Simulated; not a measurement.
The cost of calculations on AlSi2H7SO

AlSi2H7SO has 12 atoms, and is taken here as neutral and with spin multiplicity 1. A geometry optimisation at the PBE0-D4/def2-SVP level (121 basis functions) needed 4.3 min, on 1 thread of an Arm Neoverse N1. Every run below took under five minutes.

Neighbour distances at the start include: Si–S 2.31 Å, Al–S 2.61 Å, Al–Si 2.42 to 2.44 Å, Al–O 1.73 Å. Geometry optimisations, run with an electronic-structure code. Settings: def2-SVP (121 functions).

Method   Energy (hartree)  Dipole (D)  Wall time  Hardware
PBE-D4   −1297.97878       1.99        39 s       1 thread, Intel Xeon 6975P-C (Granite Rapids)
PBE0-D4  −1298.09790       2.09        4.3 min    1 thread, Arm Neoverse N1

No cost ratio is given, since the runs differ in hardware.

The PBE0-D4 run was launched with:
    dft run input.yaml --threads 1 --pin off --max-ram 2560MiB --backend cpu --events-out ev --progress --plain --runs-dir out

Each time is the wall time of a single run on a shared host, where other jobs can slow it. The program was a development build of December 2026, and later builds may differ in speed. Unless noted, its times include a search for a lower state from other starts. Results belong to these settings; their convergence is not shown here.
